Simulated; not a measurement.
How long does RPA@PBE take for C6H11F6N2Sb?

C6H11F6N2Sb (SMILES CCn1cc[n+](C)c1.[F][Sb-]([F])([F])([F])([F])[F]) has 26 atoms, and is taken here as neutral and with spin multiplicity 1. A run at the RPA@PBE/def2-SVP level (277 basis functions) took 25 s, on 4 threads of an Arm Neoverse V2, building on an earlier run.

Neighbour distances: Sb–F 1.93 to 1.99 Å, C–N 1.34 to 1.47 Å, C–C 1.38 to 1.53 Å, C–H 1.09 to 1.11 Å. No bond of normal length joins C6H11N2 and SbF6, which come within 1.97 Å. Single points, run with an electronic-structure code. Settings: no search from other starts; core potential; started from an earlier run. Hardware for each run: 4 threads of an Arm Neoverse V2.

Method     Basis                      Energy (hartree)  Correlation energy (hartree)  HOMO–LUMO gap (eV)  Wall time  Notes
PBE-D4     def2-SVP (277 functions)   −1182.50433       –                             4.76                6.5 s
r²SCAN-D4  def2-TZVP (550 functions)  −1184.30833       –                             4.93                31 s
PBE0-D4    def2-SVP (277 functions)   −1182.53252       –                             6.75                15 s
MP2        def2-SVP (277 functions)   −1180.19203       −2.43993                      –                   15 s       18 frozen orbitals
RPA@PBE    def2-SVP (277 functions)   −1181.27288       −3.68927                      –                   25 s       18 frozen orbitals

No ratio to PBE-D4/def2-SVP is drawn for the higher levels, because of different settings or a start from an earlier run.

The RPA@PBE/def2-SVP run was launched with:
    dft run in.yaml --threads 4 --pin off --events-out ev --progress --plain --max-ram 6963MiB

Times are wall-clock times, each measured once on a shared host, where other jobs can slow it. The times of the program are those of a development build of December 2026. Results belong to these settings; their convergence is not shown here.
